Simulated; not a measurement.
# Timings for GaPHCl: PBE, CCSDT(Q) and more

GaPHCl has 4 atoms, and is taken here with a charge of +1 and with spin multiplicity 4, which need not be its ground state. A run at the CCSDT(Q)/cc-pVDZ level (68 basis functions) needed 16 s, on one NVIDIA H100 GPU and 2 threads of an AMD EPYC 7R13 (Zen 3). Every run below took under a minute.

Neighbour distances: Ga–Cl 2.16 Å, Ga–P 2.32 Å, Ga–H 1.56 Å. Single points, run with an electronic-structure code. Settings: cc-pVDZ (68 functions); unrestricted.

| Method | Energy (hartree) | Correlation energy (hartree) | Wall time | Hardware | Notes |
| --- | --- | --- | --- | --- | --- |
| PBE | −2725.99219 | – | 5.5 s | 1 thread, AMD EPYC 7R13 (Zen 3) |  |
| r²SCAN | −2726.56112 | – | 14 s | 1 thread, AMD EPYC 7R13 (Zen 3) |  |
| HF | −2723.75671 | – | 2.5 s | 1 thread, AMD EPYC 7R13 (Zen 3) |  |
| B3LYP | −2726.70732 | – | 3.7 s | 1 thread, AMD EPYC 7R13 (Zen 3) |  |
| PBE0 | −2726.09442 | – | 3.3 s | 1 thread, AMD EPYC 7R13 (Zen 3) |  |
| ωB97M-V | −2726.47344 | – | 14 s | 1 thread, AMD EPYC 7R13 (Zen 3) |  |
| B2PLYP | −2725.93457 | – | 5.5 s | 1 thread, AMD EPYC 7R13 (Zen 3) | 24 frozen orbitals |
| RPA@PBE | −2724.17877 | −0.47881 | 8.0 s | 1 thread, AMD EPYC 7R13 (Zen 3) | 24 frozen orbitals |
| CCSD(T) | −2724.05401 | −0.29731 | 20 s | 1 thread, AMD EPYC 7R13 (Zen 3) | 24 frozen orbitals |
| CCSDT(Q) | −2724.05627 | −0.29955 | 16 s | 1 × NVIDIA H100 + 2 threads, AMD EPYC 7R13 (Zen 3) | 24 frozen orbitals |

No ratio to PBE is drawn for the higher levels, because of different hardware or searches for a lower state. CCSDT(Q) lies 2.26 millihartree below CCSD(T).

The CCSDT(Q) run was launched with `dft run in.yaml --threads 2 --pin off --events-out ev --progress --plain --max-ram 15360MiB --backend cuda --devices 0, --max-vram 18GiB`.

Times are wall-clock times, each measured once on a host shared with other jobs, which makes it rough. Other jobs may have used the GPU too. The program was a development build of December 2026, and later builds may differ in speed. Unless noted, its times include a search for a lower state from other starts. Results belong to these settings; their convergence is not shown here.
